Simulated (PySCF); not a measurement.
# H2Cl at 3 levels of theory: results, times and hardware

H2Cl has 3 atoms, and is taken here with a charge of +1 and with spin multiplicity 1. A run at the MP2/aug-cc-pVTZ level (96 basis functions) needed 0.98 s in PySCF, on 1 thread of an Arm Neoverse V1. Every run below took under ten seconds.

Neighbour distances: Cl–H 1.29 Å. No bond of normal length joins HCl and H, which come within 3.38 Å. Single points, run with PySCF 2.14.0 (with in-house routines). Hardware for each run: 1 thread of an Arm Neoverse V1.

| Method | Basis | Energy (hartree) | Correlation energy (hartree) | HOMO–LUMO gap (eV) | Wall time | Notes |
| --- | --- | --- | --- | --- | --- | --- |
| HF | aug-cc-pVTZ (96 functions) | −460.12959 | – | 5.76 | 0.17 s | density fitting |
| CAM-B3LYP-D3(BJ) | ma-def2-TZVP (53 functions) | −460.87184 | – | 3.58 | 0.35 s | density fitting |
| MP2 | aug-cc-pVTZ (96 functions) | −460.34686 | −0.21725 | – | 0.98 s | 5 frozen orbitals |

No ratio to HF/aug-cc-pVTZ is drawn for CAM-B3LYP-D3(BJ)/ma-def2-TZVP or MP2/aug-cc-pVTZ, since the runs differ in settings.

Each time is the wall time of a single run on a host shared with other jobs, which makes it rough. Results belong to these settings; their convergence is not shown here.
